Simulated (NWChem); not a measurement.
What TPSS and B3LYP cost for TiHSCl2F

TiHSCl2F (SMILES [F][Ti]([SH])([Cl])[Cl]) has 6 atoms, and is taken here as neutral and with spin multiplicity 1. A run at the B3LYP/6-31G* level (113 basis functions) took 3.3 min in NWChem, on 1 thread of an Intel Xeon Platinum 8375C (Ice Lake). Every run below took under five minutes.

Neighbour distances: Ti–Cl 2.17 to 2.18 Å, Ti–S 2.26 Å, Ti–F 1.74 Å, S–H 1.35 Å. Single points with forces, run with NWChem 7.3.0. Hardware for each run: 1 thread of an Intel Xeon Platinum 8375C (Ice Lake).

Method  Basis                    Energy (hartree)  HOMO–LUMO gap (eV)  Dipole (D)  Wall time  Notes
TPSS    pcseg-1 (104 functions)  −2268.70441       –                   1.29        88 s
HF      3-21G (77 functions)     −2254.11506       10.96               2.23        19 s
B3LYP   6-31G* (113 functions)   −2268.70245       4.43                1.38        3.3 min    Cartesian functions

No ratio to TPSS/pcseg-1 is drawn for B3LYP/6-31G*, since the runs differ in settings.

The B3LYP/6-31G* run was launched with:
    nwchem mymol.nw > mymol.out

Times are wall-clock times, each measured once on a shared host, where other jobs can slow it. Results belong to these settings; their convergence is not shown here.
